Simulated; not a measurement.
# Sn4F3: results and run times by method

The system is a crystal of composition Sn4F3. A run at the r²SCAN level (7 atoms, 12×12×12 k mesh) needed 91 s, on 1 thread of an Intel Xeon 6975P-C (Granite Rapids). Every run below took under five minutes.

Cell: 7 atoms, space group R-3m, edges of 9.643 Å, angles of 25.8°, 21.33 Å³ per atom. Single points with forces and stress, computed with an electronic-structure code. Settings: a 12×12×12 k mesh; no spin polarisation. Each one ran with 1 thread of an Intel Xeon 6975P-C (Granite Rapids).

| Method | Basis | Gap (eV) | Pressure (GPa) | Largest force (eV/Å) | Wall time | Notes |
| --- | --- | --- | --- | --- | --- | --- |
| PBE | PAW, 420 eV | none | 0.0 | 0.004 | 2.9 min | also bands on a path, DOS, Bader charges, populations and fields on a grid |
| r²SCAN | PAW, 500 eV | none | −2.3 | 0.271 | 91 s |  |

No cost ratio is given, since the runs differ in settings.

The r²SCAN run was launched with `dft run input.yaml --threads 1 --pin off --max-ram 2560MiB --backend cpu --events-out ev --progress --plain --runs-dir out`.

Times are wall-clock times, each measured once on a host shared with other jobs, which makes it rough. The program was a development build of December 2026, and later builds may differ in speed. Results belong to these settings; their convergence is not shown here.
